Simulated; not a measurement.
# What PBE and CCSD(T) cost for CH3AlBF

CH3AlBF has 7 atoms, and is taken here as neutral and with spin multiplicity 1. A run at the CCSD(T)/def2-TZVPP level (177 basis functions) needed 24 s, on 2 threads of an Arm Neoverse V2. Every run below took under a minute.

Neighbour distances include: Al–C 1.81 Å, Al–B 2.15 Å, B–F 1.33 Å, B–C 1.46 Å. Single points, computed with an electronic-structure code. Settings: def2-TZVPP (177 functions). Each one ran with 2 threads of an Arm Neoverse V2.
- PBE-D4: 1.5 s; energy −406.79355 hartree
- r²SCAN-D4: 3.2 s; energy −407.00967 hartree
- B3LYP-D4: 2.0 s; energy −407.15368 hartree
- PBE0-D4: 2.1 s; energy −406.82466 hartree, HOMO–LUMO gap 5.95 eV
- ωB97M-V: 6.5 s; energy −407.04440 hartree
- CCSD(T) (8 frozen orbitals): 24 s; energy −406.37178 hartree, correlation energy −0.63835 hartree

With matching settings and hardware, r²SCAN-D4 took about 2.1 times as long as PBE-D4, ωB97M-V about 4.3 times and CCSD(T) about 16 times.

The CCSD(T) run was launched with `dft run in.yaml --threads 2 --pin off --events-out ev --progress --plain --max-ram 4352MiB`.

Each time is the wall time of a single run on a shared host, where other jobs can slow it. The program was a development build of December 2026, and later builds may differ in speed. Unless noted, its times include a search for a lower state from other starts. The results hold for the settings shown, and need not be converged.
